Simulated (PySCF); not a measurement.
# What OPBE and PBE0 cost for C8H9F

C8H9F (SMILES C=C1C=C(F)C1=CCC) has 18 atoms, and is taken here as neutral and with spin multiplicity 1. An NMR calculation at the PBE0/pcSseg-1 level (198 basis functions) needed 25 s in PySCF, on 1 thread of an Arm Neoverse V2.

Neighbour distances: C–F 1.33 Å, C–C 1.32 to 1.53 Å, C–H 1.07 to 1.09 Å. NMR calculations, computed with PySCF 2.14.0 (with in-house routines). Settings: density fitting. Each one ran with 1 thread of an Arm Neoverse V2.
- OPBE (MINI, 54 functions): 9.4 s; mean C shielding 136.0 ppm, mean H shielding 27.17 ppm, HOMO–LUMO gap 3.94 eV
- PBE0 (pcSseg-1, 198 functions; also field gradients): 25 s; mean C shielding 78.8 ppm, mean H shielding 28.39 ppm, HOMO–LUMO gap 5.79 eV

No cost ratio is given, since the runs differ in settings.

Times are wall-clock times, each measured once on a host shared with other jobs, which makes it rough. The results hold for the settings shown, and need not be converged.
